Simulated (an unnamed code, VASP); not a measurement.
What PBE and r²SCAN cost for RhO

The system is a crystal of composition RhO. A run at the r²SCAN level (4 atoms, 6×6×4 k mesh) took 3.8 min in VASP, with 1 MPI rank on an Intel Xeon Platinum 8488C (Sapphire Rapids).

Starting cell: 4 atoms, space group P6_3mc, edges of 3.334, 3.334 and 5.566 Å, angles of 90°, 90° and 120°, 13.39 Å³ per atom. Relaxation of cell and atoms, run with the unnamed code. Settings: plane waves to 420 eV with PAW; a 12×12×8 k mesh; no spin polarisation; PBE. Result: relaxed volume 11.54 Å³/atom, no gap.

Another cell: 4 atoms, space group P6_3mc, edges of 3.371, 3.371 and 5.507 Å, angles of 90°, 90° and 120°, 13.55 Å³ per atom. Single point with forces, stress and populations, run with VASP 6.6.1. Settings: plane waves to 660 eV with PAW (O, Rh_pv); a 6×6×4 k mesh; spin-polarised. r²SCAN took 3.8 min with 1 MPI rank on an Intel Xeon Platinum 8488C (Sapphire Rapids). Result: no gap, pressure −4.9 GPa, largest force 0.010 eV/Å, net moment 0.01 μB.

The time of r²SCAN includes a first step with PBE, which took 64 s.

Each step of the r²SCAN run was launched with:
    mpirun -np 1 vasp_std > vasp.out

Each time is the wall time of a single run on a host shared with other jobs, which makes it rough. The unnamed code was a development build of December 2026. Results belong to these settings; their convergence is not shown here.
